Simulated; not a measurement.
Cu2H2S2 at 9 levels of theory: results, times and hardware

Cu2H2S2 has 6 atoms, and is taken here as neutral and with spin multiplicity 1. A run at the CCSD(T)/def2-TZVP level (176 basis functions) finished in 49 s, on 4 threads of an Arm Neoverse V1, building on an earlier run. Every run below took under a minute.

Neighbour distances: Cu–Cu 2.32 Å, Cu–S 2.31 Å, S–H 1.35 Å. Single points, computed with an electronic-structure code. Settings: def2-TZVP (176 functions); no search from other starts; started from an earlier run. Each one ran with 4 threads of an Arm Neoverse V1.

Method      Energy (hartree)  Correlation energy (hartree)  HOMO–LUMO gap (eV)  Wall time  Notes
PBE-D4      −4077.96412       –                             2.49                2.2 s
revPBE-D4   −4078.45609       –                             2.51                2.3 s
r²SCAN-D4   −4078.70585       –                             2.87                6.5 s
B3LYP-D4    −4078.92242       –                             4.17                4.4 s
HSE06-D4    −4077.99739       –                             3.96                4.3 s
r²SCAN0-D4  −4078.58812       –                             4.99                8.5 s
PBE-QIDH    −4077.27022       –                             –                   6.5 s      28 frozen orbitals
RPA@PBE     −4075.76398       −1.67027                      –                   5.0 s      28 frozen orbitals
CCSD(T)     −4075.41551       −1.19433                      –                   49 s       28 frozen orbitals

No ratio to PBE-D4 is drawn for the higher levels, because of a start from an earlier run.

The CCSD(T) run was launched with:
    dft run in.yaml --threads 4 --pin off --events-out ev --progress --plain --max-ram 3916MiB

Times are wall-clock times, each measured once on a shared host, where other jobs can slow it. The program was a development build of December 2026, and later builds may differ in speed. The results hold for the settings shown, and need not be converged.
